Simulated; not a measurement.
# C3H2Na: results and run times by method

C3H2Na has 6 atoms, and is taken here with a charge of +1 and with spin multiplicity 1. A run at the CCSD(T)/def2-TZVPP level (153 basis functions) finished in 25 s, on 2 threads of an Arm Neoverse V1.

Neighbour distances: Na–C 2.44 Å, C–C 1.23 to 1.34 Å, C–H 1.07 to 1.10 Å. Single points, computed with an electronic-structure code. Settings: def2-TZVPP (153 functions). Hardware for each run: 2 threads of an Arm Neoverse V1.

| Method | Energy (hartree) | Correlation energy (hartree) | HOMO–LUMO gap (eV) | Wall time | Notes |
| --- | --- | --- | --- | --- | --- |
| PBE-D4 | −277.22252 | – | – | 2.0 s |  |
| r²SCAN-D4 | −277.38852 | – | – | 2.9 s |  |
| B3LYP-D4 | −277.51376 | – | – | 2.4 s |  |
| PBE0-D4 | −277.24111 | – | 3.26 | 1.9 s |  |
| ωB97M-V | −277.42905 | – | – | 7.5 s |  |
| CCSD(T) | −276.98064 | −0.64414 | – | 25 s | 4 frozen orbitals |

On like hardware and at like settings, r²SCAN-D4 took about 1.5 times as long as PBE-D4, ωB97M-V about 3.8 times and CCSD(T) about 12 times.

The CCSD(T) run was launched with `dft run in.yaml --threads 2 --pin off --events-out ev --progress --plain --max-ram 4352MiB`.

Each time is the wall time of a single run on a host shared with other jobs, which makes it rough. The times of the program are those of a development build of December 2026. Unless noted, its times include a search for a lower state from other starts. The results hold for the settings shown, and need not be converged.
